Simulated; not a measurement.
# How long does r²SCAN take for C3H2FSn?

C3H2FSn (SMILES FC=C=[C]=[SnH]) has 7 atoms, and is taken here as neutral and with spin multiplicity 2. A run at the r²SCAN-D4/def2-SVP level (92 basis functions) finished in 1.8 s, on 2 threads of an Intel Xeon 6975P-C (Granite Rapids).

Neighbour distances include: Sn–C 2.15 Å, C–F 1.34 Å, C–C 1.24 to 1.35 Å, Sn–H 1.82 Å. Single points, run with an electronic-structure code. Settings: unrestricted. Hardware for each run: 2 threads of an Intel Xeon 6975P-C (Granite Rapids).

| Method | Basis | Energy (hartree) | Wall time | Notes |
| --- | --- | --- | --- | --- |
| r²SCAN-D4 | def2-SVP (92 functions) | −429.32943 | 1.8 s | no search from other starts; core potential |
| HF | STO-3G (49 functions) | −6174.56542 | 2.5 s |  |

No ratio is drawn from the two times, since the runs differ in settings. ⟨S²⟩ of the unrestricted determinant reaches 1.38, against 0.75 for a pure spin state.

The r²SCAN-D4/def2-SVP run was launched with `dft run input.yaml --threads 2 --pin off --max-ram 4350MiB --events-out events.jsonl --progress --plain --runs-dir runs`.

Each time is the wall time of a single run on a host shared with other jobs, which makes it rough. The times of the program are those of a development build of December 2026. Unless noted, its times include a search for a lower state from other starts. The results hold for the settings shown, and need not be converged.
